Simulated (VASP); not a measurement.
# Timings for CsCaCdS2: PBE and HSE06

The system is a crystal of composition CsCaCdS2. A run at the HSE06 level (10 atoms, 2×2×2 k mesh) took 16 min in VASP, with 1 MPI rank on an Intel Xeon.

Cell: 10 atoms, space group Cmme, edges of 6.768, 7.978 and 6.206 Å, angles of 90°, 90° and 64.9°, 30.35 Å³ per atom. Single points with forces and stress, computed with VASP 6.6.1. Settings: no spin polarisation.

| Method | Basis | k mesh | Gap (eV) | Pressure (GPa) | Largest force (eV/Å) | Wall time | Hardware | Notes |
| --- | --- | --- | --- | --- | --- | --- | --- | --- |
| PBE | PAW (Ca_sv, Cd, Cs_sv, S), 500 eV | 6×6×6 | none | 5.3 | 2.351 | 12 min | 1 MPI rank, AMD EPYC (Zen 5) |  |
| HSE06 | PAW (Ca_sv, Cd, Cs_sv, S), 400 eV | 2×2×2 | none | 4.7 | 2.442 | 16 min | 1 MPI rank, Intel Xeon | PRECFOCK = Fast; also fields on a grid |

No cost ratio is given, since the runs differ in hardware and settings. The forces show that the atoms are well away from equilibrium. The time of HSE06 includes a first step with PBE, which took 62 s.

Each step of the HSE06 run was launched with `mpirun -np 1 vasp_std > vasp.out`.

Times are wall-clock times, each measured once on a host shared with other jobs, which makes it rough. The 2×2×2 mesh is coarse, and a denser one would cost more. Results belong to these settings; their convergence is not shown here.
